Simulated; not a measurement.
C2H3CuOS at 3 levels of theory: results, times and hardware

C2H3CuOS has 8 atoms, and is taken here as neutral and with spin multiplicity 3, which need not be its ground state. A run at the PBE0-D4/def2-TZVP level (193 basis functions) took 5.5 s, on 4 threads of an AMD EPYC 9R45 (Zen 5). Every run below took under ten seconds.

Neighbour distances include: Cu–S 2.13 Å, Cu–C 1.79 Å, C–S 1.84 Å, C–O 1.14 Å. Single points, computed with an electronic-structure code. Settings: def2-TZVP (193 functions); unrestricted; no search from other starts. Each run used 4 threads of an AMD EPYC 9R45 (Zen 5).

Method     Energy (hartree)  Wall time  Notes
PBE-D4     −2191.39709       1.6 s      started from an earlier run
r²SCAN-D4  −2191.86039       5.5 s      started from an earlier run
PBE0-D4    −2191.41131       5.5 s

No ratio to PBE-D4 is drawn for r²SCAN-D4 or PBE0-D4, because of different settings or a start from an earlier run.

The PBE0-D4 run was launched with:
    dft run in.yaml --threads 4 --pin off --events-out ev --progress --plain --max-ram 3916MiB

Each time is the wall time of a single run on a host shared with other jobs, which makes it rough. The times of the program are those of a development build of December 2026. Results belong to these settings; their convergence is not shown here.
